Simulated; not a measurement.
# Timings for C6H7ClN2: r²SCAN, CCSD(T) and more

C6H7ClN2 (SMILES Cc1cnc(C)c(Cl)n1) has 16 atoms, and is taken here as neutral and with spin multiplicity 1. A run at the CCSD(T)/def2-SVP level (165 basis functions) finished in 74 s, on 4 threads of an Arm Neoverse V1. Every run below took under five minutes.

Neighbour distances: C–Cl 1.75 Å, C–N 1.31 to 1.34 Å, C–C 1.40 to 1.50 Å, C–H 1.10 Å. Single points, computed with an electronic-structure code. Hardware for each run: 4 threads of an Arm Neoverse V1.
- MP2 (def2-TZVPP, 388 functions; 13 frozen orbitals): 17 s; energy −801.36841 hartree, correlation energy −1.55586 hartree
- CCSD(T) (def2-SVP, 165 functions; 13 frozen orbitals): 74 s; energy −800.64077 hartree, correlation energy −1.36389 hartree

No cost ratio is given, since the runs differ in settings.

Another geometry was used too. Neighbour distances: C–Cl 1.72 Å, C–N 1.31 to 1.33 Å, C–C 1.39 to 1.49 Å, C–H 1.08 to 1.09 Å. Single point, run with an electronic-structure code. Settings: def2-SVP (165 functions); no search from other starts. r²SCAN-D4 took 2.6 s on 4 threads of an Arm Neoverse V1. Result: energy −801.94217 hartree.

The CCSD(T)/def2-SVP run was launched with `dft run input.yaml --threads 4 --pin off --max-ram 7830MiB --events-out events.jsonl --progress --plain --runs-dir runs`.

Times are wall-clock times, each measured once on a shared host, where other jobs can slow it. The times of the program are those of a development build of December 2026. Unless noted, its times include a search for a lower state from other starts. The results hold for the settings shown, and need not be converged.
